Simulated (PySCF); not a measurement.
Timings for C7H10ClF: CAM-B3LYP and PBE0

C7H10ClF (SMILES CC12CC(CC1Cl)C2F) has 19 atoms, and is taken here as neutral and with spin multiplicity 1. An NMR calculation at the PBE0/pcSseg-1 level (210 basis functions) took 88 s in PySCF, on 1 thread of an Intel Xeon at 2.5 GHz. Every run below took under five minutes.

Neighbour distances: C–Cl 1.79 Å, C–F 1.36 Å, C–C 1.50 to 1.55 Å, C–H 1.10 Å. TDDFT calculation with polarisability, computed with PySCF 2.14.0 (with in-house routines). Settings: def2-SVPD (270 functions); density fitting; continuum solvent, chloroform. CAM-B3LYP (6 singlets) took 2.7 min on 1 thread of an Intel Xeon at 2.5 GHz. Result: lowest singlet excitation 7.38 eV, HOMO–LUMO gap 10.89 eV.

The geometry is the same as above. NMR calculation, computed with PySCF 2.14.0 (with in-house routines). Settings: pcSseg-1 (210 functions); density fitting; continuum solvent, chloroform. PBE0 took 88 s on 1 thread of an Intel Xeon at 2.5 GHz. Result: mean C shielding 135.3 ppm, mean H shielding 29.21 ppm, HOMO–LUMO gap 9.12 eV.

Times are wall-clock times, each measured once on a host shared with other jobs, which makes it rough. The results hold for the settings shown, and need not be converged.
